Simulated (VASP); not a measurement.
# The cost of calculations on Sn7As8

The system is a periodic cell of composition Sn7As8. A run at the r²SCAN level (15 atoms, 2×2×2 shifted k mesh) finished in 13 min in VASP, with 1 MPI rank on an AMD EPYC (Zen 5).

Cell: 15 atoms, space group P1, edges of 8.034 Å, angles of 60°, 24.45 Å³ per atom. Single points with forces, stress and fields on a grid, run with VASP 6.6.1. Settings: a 2×2×2 shifted k mesh; no spin polarisation; symmetry off. Each run used 1 MPI rank on an AMD EPYC (Zen 5).

| Method | Basis | Gap (eV) | Pressure (GPa) | Largest force (eV/Å) | Wall time |
| --- | --- | --- | --- | --- | --- |
| PBE | PAW (As, Sn_d), 500 eV | none | 3.0 | 0.924 | 3.0 min |
| r²SCAN | PAW (As, Sn_d), 550 eV | none | 0.9 | 0.876 | 13 min |

No cost ratio is given, since the runs differ in settings. The forces show that the atoms are well away from equilibrium. The time of r²SCAN includes a first step with PBE, which took 3.0 min.

Each step of the r²SCAN run was launched with `mpirun -np 1 vasp_std > vasp.out`.

Each time is the wall time of a single run on a host shared with other jobs, which makes it rough. The 2×2×2 mesh is coarse, and a denser one would cost more. The results hold for the settings shown, and need not be converged.
